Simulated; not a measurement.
What HF and r²SCAN cost for AlSnSi2H6

AlSnSi2H6 has 10 atoms, and is taken here with a charge of +1 and with spin multiplicity 1. A run at the r²SCAN-D4/def2-SVP level (110 basis functions) needed 1.5 s, on 2 threads of an Intel Xeon 6975P-C (Granite Rapids). Every run below took under ten seconds.

Neighbour distances include: Al–Sn 2.97 Å, Si–Si 2.30 Å, Al–Si 2.50 Å, Sn–H 2.04 Å. Single points, run with an electronic-structure code. Hardware for each run: 2 threads of an Intel Xeon 6975P-C (Granite Rapids).

Method     Basis                     Energy (hartree)  HOMO–LUMO gap (eV)  Wall time  Notes
r²SCAN-D4  def2-SVP (110 functions)  −1038.61453       0.58                1.5 s      no search from other starts; core potential
HF         STO-3G (60 functions)     −6776.54522       –                   1.1 s

No ratio is drawn from the two times, since the runs differ in settings.

The r²SCAN-D4/def2-SVP run was launched with:
    dft run input.yaml --threads 2 --pin off --max-ram 4350MiB --events-out events.jsonl --progress --plain --runs-dir runs

Times are wall-clock times, each measured once on a shared host, where other jobs can slow it. The times of the program are those of a development build of December 2026. Unless noted, its times include a search for a lower state from other starts. The results hold for the settings shown, and need not be converged.
